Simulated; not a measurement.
# The cost of calculations on Ba4CeMn3O12

The system is a crystal of composition Ba4CeMn3O12. A run at the r²SCAN level (20 atoms, 5×5×5 k mesh) needed 1.7 min, on 4 threads of an Arm Neoverse V1. Every run below took under five minutes.

Cell: 20 atoms, space group R-3m, edges of 10.106 Å, angles of 33.3°, 13.88 Å³ per atom. Single points with forces, stress, populations and field gradients, computed with an electronic-structure code. Settings: a 5×5×5 k mesh; spin-polarised. Hardware for each run: 4 threads of an Arm Neoverse V1.

| Method | Basis | Gap (eV) | Pressure (GPa) | Net moment (μB) | Wall time | Notes |
| --- | --- | --- | --- | --- | --- | --- |
| PBE | PAW, 420 eV | 1.37 | 3.5 | 3.00 | 2.0 min | also fields on a grid |
| r²SCAN | PAW, 500 eV | 2.01 | 0.8 | 9.00 | 1.7 min |  |

No cost ratio is given, since the runs differ in settings.

The r²SCAN run was launched with `dft run input.yaml --threads 4 --pin off --max-ram 8192MiB --backend cpu --events-out ev --progress --plain --runs-dir out`.

Times are wall-clock times, each measured once on a shared host, where other jobs can slow it. The times of the program are those of a development build of December 2026. With spin, its times can include a search for a lower state. Gaps are read on the k mesh, which can miss the band edges. Some runs may not have reached the lowest state. The results hold for the settings shown, and need not be converged.
